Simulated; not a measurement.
# Al4BiAs3 at 2 levels of theory: results, times and hardware

The system is a crystal of composition Al4BiAs3. A run at the r²SCAN level (8 atoms, 8×8×8 k mesh) finished in 80 s, on 2 threads of an Arm Neoverse V1. Every run below took under five minutes.

Cell: 8 atoms, space group R3m, edges of 13.741 Å, angles of 17.3°, 24.99 Å³ per atom. Single points with forces, stress and bands on a path, run with an electronic-structure code. Settings: an 8×8×8 k mesh; no spin polarisation. Hardware for each run: 2 threads of an Arm Neoverse V1.
- PBE (plane waves to 420 eV with PAW): 32 s; gap 0.03 eV, pressure 1.7 GPa, largest force 0.075 eV/Å
- r²SCAN (plane waves to 500 eV with PAW): 80 s; gap 0.42 eV, pressure 0.0 GPa, largest force 0.009 eV/Å

No cost ratio is given, since the runs differ in settings.

The r²SCAN run was launched with `dft run input.yaml --threads 2 --pin off --max-ram 3686MiB --backend cpu --events-out ev --progress --plain --runs-dir out`.

Times are wall-clock times, each measured once on a shared host, where other jobs can slow it. The program was a development build of December 2026, and later builds may differ in speed. Gaps are read on the k mesh, which can miss the band edges. Results belong to these settings; their convergence is not shown here.
